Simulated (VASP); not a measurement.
# CsBa2 at 2 levels of theory: results, times and hardware

The system is a crystal of composition CsBa2. A run at the r²SCAN level (6 atoms, 5×5×5 k mesh) needed 17 min in VASP, with 1 MPI rank on an Intel Xeon.

Cell: 6 atoms, space group Fd-3m, edges of 8.840 Å, angles of 60°, 81.40 Å³ per atom. Single points, run with VASP 6.6.1. Settings: a 5×5×5 k mesh; no spin polarisation. Each one ran with 1 MPI rank on an Intel Xeon.
- PBE (plane waves to 500 eV with PAW (Ba_sv, Cs_sv)): 2.7 min; no gap, pressure 0.0 GPa
- r²SCAN (plane waves to 550 eV with PAW (Ba_sv, Cs_sv); also fields on a grid): 17 min; no gap, pressure 0.3 GPa

No ratio is drawn from the two times, since the runs differ in settings. The time of r²SCAN includes a first step with PBE, which took 4.0 min.

Each step of the r²SCAN run was launched with `mpirun -np 1 vasp_std > vasp.out`.

Each time is the wall time of a single run on a host shared with other jobs, which makes it rough. The results hold for the settings shown, and need not be converged.
